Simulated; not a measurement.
# How long does CCSDT(Q) take for SiHS?

SiHS has 3 atoms, and is taken here as neutral and with spin multiplicity 4, which need not be its ground state. A run at the CCSDT(Q)/cc-pVTZ level (82 basis functions) finished in 13 s, on one NVIDIA H100 GPU and 2 threads of an AMD EPYC 7R13 (Zen 3). Every run below took under five minutes.

Neighbour distances: Si–S 2.17 Å, Si–H 1.50 Å. Single points, computed with an electronic-structure code. Settings: unrestricted.

| Method | Basis | Energy (hartree) | Correlation energy (hartree) | Wall time | Hardware | Notes |
| --- | --- | --- | --- | --- | --- | --- |
| BLYP | cc-pVTZ (82 functions) | −688.18371 | – | 6.5 s | 1 thread, AMD EPYC 7R13 (Zen 3) |  |
| PBE | cc-pVTZ (82 functions) | −687.86512 | – | 5.5 s | 1 thread, AMD EPYC 7R13 (Zen 3) |  |
| r²SCAN | cc-pVTZ (82 functions) | −688.13630 | – | 14 s | 1 thread, AMD EPYC 7R13 (Zen 3) |  |
| HF | cc-pVTZ (82 functions) | −686.99733 | – | 3.9 s | 1 thread, AMD EPYC 7R13 (Zen 3) |  |
| B3LYP | cc-pVTZ (82 functions) | −688.22178 | – | 6.5 s | 1 thread, AMD EPYC 7R13 (Zen 3) |  |
| PBE0 | cc-pVTZ (82 functions) | −687.92639 | – | 7.5 s | 1 thread, AMD EPYC 7R13 (Zen 3) |  |
| ωB97M-V | cc-pVTZ (82 functions) | −688.13372 | – | 28 s | 1 thread, AMD EPYC 7R13 (Zen 3) |  |
| B2PLYP | cc-pVTZ (82 functions) | −687.93612 | – | 9.0 s | 1 thread, AMD EPYC 7R13 (Zen 3) | 10 frozen orbitals |
| RPA@PBE | cc-pVTZ (82 functions) | −687.40941 | −0.43876 | 7.5 s | 1 thread, AMD EPYC 7R13 (Zen 3) | 10 frozen orbitals |
| CCSD(T) | cc-pVTZ (82 functions) | −687.26224 | −0.26488 | 18 s | 1 thread, AMD EPYC 7R13 (Zen 3) | 10 frozen orbitals |
| CCSD(T) | def2-QZVPP (170 functions) | −687.29144 | −0.28487 | 84 s | 4 threads, Arm Neoverse V2 | 10 frozen orbitals |
| CCSDT(Q) | cc-pVTZ (82 functions) | −687.26451 | −0.26715 | 13 s | 1 × NVIDIA H100 + 2 threads, AMD EPYC 7R13 (Zen 3) | 10 frozen orbitals |

No ratio to PBE/cc-pVTZ is drawn for the higher levels, because of different hardware or settings or searches for a lower state. CCSDT(Q)/cc-pVTZ lies 2.27 millihartree below CCSD(T)/cc-pVTZ.

The CCSDT(Q)/cc-pVTZ run was launched with `dft run in.yaml --threads 2 --pin off --events-out ev --progress --plain --max-ram 24576MiB --backend cuda --devices 0, --max-vram 18GiB`.

Each time is the wall time of a single run on a host shared with other jobs, which makes it rough. Other jobs may have used the GPU too. The program was a development build of December 2026, and later builds may differ in speed. Unless noted, its times include a search for a lower state from other starts. Results belong to these settings; their convergence is not shown here.
